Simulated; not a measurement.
# Timings for C3H8AlNSi: r²SCAN, CCSD(T) and more

C3H8AlNSi (SMILES [CH3][AlH][CH]([SiH3])C#N) has 14 atoms, and is taken here as neutral and with spin multiplicity 1. A run at the CCSD(T)/def2-SVP level (132 basis functions) needed 46 s, on 2 threads of an Intel Xeon at 2.5 GHz (Skylake/Cascade Lake).

Neighbour distances include: Si–C 1.89 Å, Al–C 1.94 to 2.01 Å, C–N 1.17 Å, C–C 1.44 Å. Single points, computed with an electronic-structure code. Each run used 2 threads of an Intel Xeon at 2.5 GHz (Skylake/Cascade Lake).

| Method | Basis | Energy (hartree) | Correlation energy (hartree) | Wall time | Notes |
| --- | --- | --- | --- | --- | --- |
| MP2 | def2-TZVPP (320 functions) | −704.53614 | −0.89330 | 42 s | 14 frozen orbitals |
| CCSD(T) | def2-SVP (132 functions) | −704.07827 | −0.81786 | 46 s | 14 frozen orbitals |

No ratio is drawn from the two times, since the runs differ in settings.

Another geometry was used too. Neighbour distances include: Si–C 1.91 Å, Al–C 1.98 to 2.03 Å, C–N 1.15 Å, C–C 1.42 Å. Single point, run with an electronic-structure code. Settings: def2-SVP (132 functions); no search from other starts. r²SCAN-D4 took 9.7 s on 2 threads of an Intel Xeon at 2.5 GHz (Skylake/Cascade Lake). Result: energy −705.32985 hartree, HOMO–LUMO gap 4.81 eV.

The CCSD(T)/def2-SVP run was launched with `dft run input.yaml --threads 2 --pin off --max-ram 5220MiB --events-out events.jsonl --progress --plain --runs-dir runs`.

Times are wall-clock times, each measured once on a shared host, where other jobs can slow it. The times of the program are those of a development build of December 2026. Unless noted, its times include a search for a lower state from other starts. Results belong to these settings; their convergence is not shown here.
